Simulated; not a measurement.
# How long does CCSD(T) take for CH5B3?

CH5B3 has 9 atoms, and is taken here as neutral and with spin multiplicity 1. A run at the CCSD(T)/def2-TZVPP level (194 basis functions) took 47 s, on 2 threads of an Intel Xeon Platinum 8259CL (Cascade Lake).

Neighbour distances: B–C 1.45 to 1.63 Å, B–B 1.48 Å, C–H 1.32 Å, B–H 1.17 to 1.26 Å. Single points, computed with an electronic-structure code. Settings: def2-TZVPP (194 functions). Hardware for each run: 2 threads of an Intel Xeon Platinum 8259CL (Cascade Lake).

| Method | Energy (hartree) | Correlation energy (hartree) | HOMO–LUMO gap (eV) | Wall time | Notes |
| --- | --- | --- | --- | --- | --- |
| PBE-D4 | −115.33113 | – | – | 3.3 s |  |
| r²SCAN-D4 | −115.43058 | – | – | 5.5 s |  |
| B3LYP-D4 | −115.52903 | – | – | 4.4 s |  |
| PBE0-D4 | −115.34470 | – | 4.28 | 4.3 s |  |
| ωB97M-V | −115.43081 | – | – | 11 s |  |
| CCSD(T) | −115.19341 | −0.56058 | – | 47 s | 4 frozen orbitals |

With matching settings and hardware, r²SCAN-D4 took about 1.7 times as long as PBE-D4, ωB97M-V about 3.2 times and CCSD(T) about 14 times.

The CCSD(T) run was launched with `dft run in.yaml --threads 2 --pin off --events-out ev --progress --plain --max-ram 4352MiB`.

Each time is the wall time of a single run on a shared host, where other jobs can slow it. The times of the program are those of a development build of December 2026. Unless noted, its times include a search for a lower state from other starts. The results hold for the settings shown, and need not be converged.
